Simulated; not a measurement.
# Timings for Cr3P3: PBE, MP2 and more

Cr3P3 has 6 atoms, and is taken here as neutral and with spin multiplicity 2. A run at the MP2/def2-TZVP level (246 basis functions) finished in 39 s, on 4 threads of an Arm Neoverse V2, building on an earlier run.

Neighbour distances: Cr–Cr 2.63 to 2.68 Å, Cr–P 2.33 to 2.99 Å, P–P 2.19 to 2.26 Å. Single points, computed with an electronic-structure code. Settings: def2-TZVP (246 functions); unrestricted; no search from other starts; started from an earlier run. Each run used 4 threads of an Arm Neoverse V2.
- PBE-D4 (also forces): 27 s; energy −4156.38162 hartree, dipole 4.17 D
- r²SCAN-D4: 73 s; energy −4157.35463 hartree
- PBE0-D4: 50 s; energy −4156.46262 hartree
- r²SCAN0-D4: 2.0 min; energy −4157.22162 hartree
- B2PLYP (30 frozen orbitals): 70 s; energy −4156.46785 hartree
- MP2 (30 frozen orbitals): 39 s; energy −4153.64804 hartree, correlation energy −1.54904 hartree

No ratio to PBE-D4 is drawn for the higher levels, since the runs differ in settings. ⟨S²⟩ of the unrestricted determinant reaches 8.83, against 0.75 for a pure spin state.

The MP2 run was launched with `dft run in.yaml --threads 4 --pin off --events-out ev --progress --plain --max-ram 8704MiB`.

Times are wall-clock times, each measured once on a host shared with other jobs, which makes it rough. The program was a development build of December 2026, and later builds may differ in speed. Results belong to these settings; their convergence is not shown here.
